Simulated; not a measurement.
# Timings for C2H3BO: PBE, CCSD(T) and more

C2H3BO (SMILES B#COC) has 7 atoms, and is taken here as neutral and with spin multiplicity 1. A run at the CCSD(T)/def2-TZVPP level (166 basis functions) took 89 s, on 2 threads of an Intel Xeon at 2.5 GHz.

Neighbour distances: C–O 1.26 to 1.45 Å, B–C 1.46 Å, C–H 1.09 Å. Single points, run with an electronic-structure code. Settings: def2-TZVPP (166 functions). Each one ran with 2 threads of an Intel Xeon at 2.5 GHz.
- PBE-D4: 7.0 s; energy −177.70137 hartree
- r²SCAN-D4: 10 s; energy −177.81144 hartree
- B3LYP-D4: 7.5 s; energy −177.92986 hartree
- PBE0-D4: 7.0 s; energy −177.69911 hartree, HOMO–LUMO gap 2.58 eV
- ωB97M-V: 37 s; energy −177.84434 hartree
- CCSD(T) (4 frozen orbitals): 89 s; energy −177.55042 hartree, correlation energy −0.70091 hartree

At the same numerical settings on the same kind of machine, r²SCAN-D4 took about 1.4 times as long as PBE-D4, ωB97M-V about 5.3 times and CCSD(T) about 13 times. The T1 diagnostic reaches 0.055, so coupled cluster is less dependable here than usual.

The CCSD(T) run was launched with `dft run in.yaml --threads 2 --pin off --events-out ev --progress --plain --max-ram 4352MiB`.

Each time is the wall time of a single run on a host shared with other jobs, which makes it rough. The times of the program are those of a development build of December 2026. Unless noted, its times include a search for a lower state from other starts. Results belong to these settings; their convergence is not shown here.
